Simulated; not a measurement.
# How long does HSE06 take for Ba2ZrS4?

The system is a crystal of composition Ba2ZrS4. A run at the HSE06 level (7 atoms, 4×4×4 k mesh) took 3.9 min, on 4 threads of an Arm Neoverse V1. Every run below took under five minutes.

Cell: 7 atoms, space group I4/mmm, edges of 8.659 Å, angles of 146.6°, 146.6° and 48°, 28.05 Å³ per atom. Single points with forces, stress and bands on a path, run with an electronic-structure code. Settings: no spin polarisation. Each one ran with 4 threads of an Arm Neoverse V1.
- PBE (plane waves to 420 eV with PAW; 8×8×8 mesh): 12 s; gap 0.62 eV, pressure 0.2 GPa, largest force 0.055 eV/Å
- r²SCAN (plane waves to 500 eV with PAW; 8×8×8 mesh; also fields on a grid): 24 s; gap 0.92 eV, pressure 0.0 GPa, largest force 0.005 eV/Å
- HSE06 (plane waves to 420 eV with PAW; 4×4×4 mesh; also fields on a grid): 3.9 min; gap 1.37 eV, pressure −0.6 GPa, largest force 0.109 eV/Å
- PBE0 (plane waves to 420 eV with PAW; 4×4×4 mesh; also fields on a grid): 3.9 min; gap 2.05 eV, pressure −0.6 GPa, largest force 0.113 eV/Å

No ratio to PBE is drawn for r²SCAN, HSE06 or PBE0, since the runs differ in settings.

Starting cell: 7 atoms, space group I4/mmm, edges of 8.689 Å, angles of 146.6°, 146.6° and 47.9°, 28.24 Å³ per atom. Relaxations of cell and atoms, run with an electronic-structure code. Settings: no spin polarisation.
- PBEsol (plane waves to 420 eV with PAW; 10×10×10 mesh): 49 s on 4 threads of an Arm Neoverse V2; relaxed volume 26.99 Å³/atom, gap 0.46 eV
- r²SCAN (plane waves to 500 eV with PAW; 8×8×8 mesh): 82 s on 2 threads of an Arm Neoverse V2; relaxed volume 28.05 Å³/atom, gap 0.92 eV

No cost ratio is given, since the runs differ in hardware and settings.

The HSE06 run was launched with `dft run input.yaml --threads 4 --pin off --max-ram 5529MiB --backend cpu --events-out ev --progress --plain --runs-dir out`.

Times are wall-clock times, each measured once on a host shared with other jobs, which makes it rough. The times of the program are those of a development build of December 2026. Gaps are read on the k mesh, which can miss the band edges. The results hold for the settings shown, and need not be converged.
